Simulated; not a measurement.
# What PBE and CCSD(T) cost for CH4SiTe

CH4SiTe has 7 atoms, and is taken here as neutral and with spin multiplicity 1. A run at the CCSD(T)/def2-TZVPP level (179 basis functions) finished in 54 s, on 2 threads of an AMD EPYC 7R43 (Zen 3).

Neighbour distances: Si–Te 2.52 Å, C–Te 2.17 Å, Si–H 1.53 Å, C–H 1.08 to 1.13 Å. Single points, computed with an electronic-structure code. Settings: def2-TZVPP (179 functions); core potential. Each one ran with 2 threads of an AMD EPYC 7R43 (Zen 3).

| Method | Energy (hartree) | Correlation energy (hartree) | HOMO–LUMO gap (eV) | Wall time | Notes |
| --- | --- | --- | --- | --- | --- |
| PBE-D4 | −597.79624 | – | – | 1.9 s |  |
| r²SCAN-D4 | −598.05084 | – | – | 3.6 s |  |
| B3LYP-D4 | −598.12417 | – | – | 2.6 s |  |
| PBE0-D4 | −597.84477 | – | 3.73 | 2.7 s |  |
| ωB97M-V | −597.92513 | – | – | 8.0 s |  |
| CCSD(T) | −596.88293 | −0.79062 | – | 54 s | 10 frozen orbitals |

On like hardware and at like settings, r²SCAN-D4 took about 1.9 times as long as PBE-D4, ωB97M-V about 4.2 times and CCSD(T) about 28 times.

The CCSD(T) run was launched with `dft run in.yaml --threads 2 --pin off --events-out ev --progress --plain --max-ram 4352MiB`.

Each time is the wall time of a single run on a shared host, where other jobs can slow it. The times of the program are those of a development build of December 2026. Unless noted, its times include a search for a lower state from other starts. Results belong to these settings; their convergence is not shown here.
